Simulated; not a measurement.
# Timings for In12HSe12: PBEsol, HSE06 and more

The system is a supercell of composition In12HSe12 with a charge of −1 per cell. A run at the HSE06 level (25 atoms, 1×1×1 shifted k mesh) needed 13 s, on one NVIDIA H100 GPU and 2 threads of an AMD EPYC 7R13 (Zen 3), building on an earlier run.

Cell: 25 atoms, edges of 7.947, 11.921 and 8.447 Å, angles of 76.4°, 76.4° and 60°, 26.68 Å³ per atom. Single points with forces, run with an electronic-structure code. Settings: a 1×1×1 shifted k mesh; no spin polarisation. Each run used one NVIDIA H100 GPU and 2 threads of an AMD EPYC 7R13 (Zen 3).

| Method | Basis | Gap (eV) | Largest force (eV/Å) | Wall time | Notes |
| --- | --- | --- | --- | --- | --- |
| PBEsol | PAW (an earlier set), 550 eV | 1.13 | 0.026 | 2.2 s |  |
| r²SCAN | PAW (an earlier set), 500 eV | 1.31 | 0.288 | 3.8 s |  |
| HSE06 | PAW (an earlier set), 420 eV | – | 0.391 | 13 s | started from an earlier run; also populations and analysis of states |

No ratio to PBEsol is drawn for r²SCAN or HSE06, since the runs differ in settings. At one k point in this cell, the results of HSE06 may be off.

Times are wall-clock times, each measured once on a shared host, where other jobs can slow it. Other jobs may have used the GPU too. The program was a development build of December 2026, and later builds may differ in speed. Gaps lie between the cell's highest filled and lowest empty level on the k mesh. The 1×1×1 mesh is coarse, and a denser one would cost more. Results belong to these settings; their convergence is not shown here.
